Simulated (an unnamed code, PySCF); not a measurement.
Timings for C5H4F3P: r²SCAN, CCSD(T) and more

C5H4F3P (SMILES FC(F)(F)p1cccc1) has 13 atoms, and is taken here as neutral and with spin multiplicity 1. A run at the CCSD(T)/def2-SVP level (150 basis functions) took 1.8 min in the unnamed code, on 2 threads of an Intel Xeon at 2.7 GHz.

Neighbour distances: C–P 1.82 to 1.90 Å, C–F 1.34 Å, C–C 1.36 to 1.46 Å, C–H 1.09 Å. Single points, computed with the unnamed code. Each run used 2 threads of an Intel Xeon at 2.7 GHz.

Method   Basis                       Energy (hartree)  Correlation energy (hartree)  Wall time  Notes
MP2      def2-TZVPP (346 functions)  −832.57476        −1.67290                      35 s       13 frozen orbitals
CCSD(T)  def2-SVP (150 functions)    −831.59398        −1.40349                      1.8 min    13 frozen orbitals

No ratio is drawn from the two times, since the runs differ in settings.

Another geometry was used too. Neighbour distances: C–P 1.81 to 1.90 Å, C–F 1.34 Å, C–C 1.34 to 1.45 Å, C–H 1.08 Å. NMR calculation with field gradients, run with PySCF 2.14.0 (with in-house routines). Settings: pcSseg-1 (180 functions); density fitting; PBE0. Result: mean C shielding 42.5 ppm, mean H shielding 24.47 ppm, HOMO–LUMO gap 5.39 eV.

Neighbour distances: C–P 1.81 to 1.90 Å, C–F 1.34 Å, C–C 1.34 to 1.45 Å, C–H 1.08 Å. Single point, computed with the unnamed code. Settings: def2-SVP (150 functions); no search from other starts. r²SCAN-D4 took 2.8 s on 2 threads of an Intel Xeon at 2.7 GHz. Result: energy −833.04780 hartree.

The CCSD(T)/def2-SVP run was launched with:
    dft run input.yaml --threads 2 --pin off --max-ram 5220MiB --events-out events.jsonl --progress --plain --runs-dir runs

Each time is the wall time of a single run on a host shared with other jobs, which makes it rough. The unnamed code was a development build of December 2026, and later builds may differ in speed. Unless noted, its times include a search for a lower state from other starts. Results belong to these settings; their convergence is not shown here.
